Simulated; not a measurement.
# What HF and r²SCAN cost for InGeSi2H

InGeSi2H has 5 atoms, and is taken here as neutral and with spin multiplicity 3, which need not be its ground state. A run at the r²SCAN-D4/def2-SVP level (99 basis functions) needed 5.7 s, on 1 thread of an Intel Xeon 6975P-C (Granite Rapids).

Neighbour distances: In–Ge 2.92 Å, In–Si 3.01 to 3.07 Å, Ge–Si 2.35 Å, Si–Si 2.23 Å. No bond of normal length joins InGeSi2 and H, which come within 1.99 Å. Single points, run with an electronic-structure code. Settings: unrestricted. Hardware for each run: 1 thread of an Intel Xeon 6975P-C (Granite Rapids).
- r²SCAN-D4 (def2-SVP, 99 functions; no search from other starts; core potential): 5.7 s; energy −2846.21590 hartree
- HF (STO-3G, 64 functions): 16 s; energy −8306.17399 hartree

No ratio is drawn from the two times, since the runs differ in settings. ⟨S²⟩ of the unrestricted determinant reaches 2.37, against 2.00 for a pure spin state.

The r²SCAN-D4/def2-SVP run was launched with `dft run input.yaml --threads 1 --pin off --max-ram 2610MiB --events-out events.jsonl --progress --plain --runs-dir runs`.

Times are wall-clock times, each measured once on a host shared with other jobs, which makes it rough. The times of the program are those of a development build of December 2026. Unless noted, its times include a search for a lower state from other starts. Results belong to these settings; their convergence is not shown here.
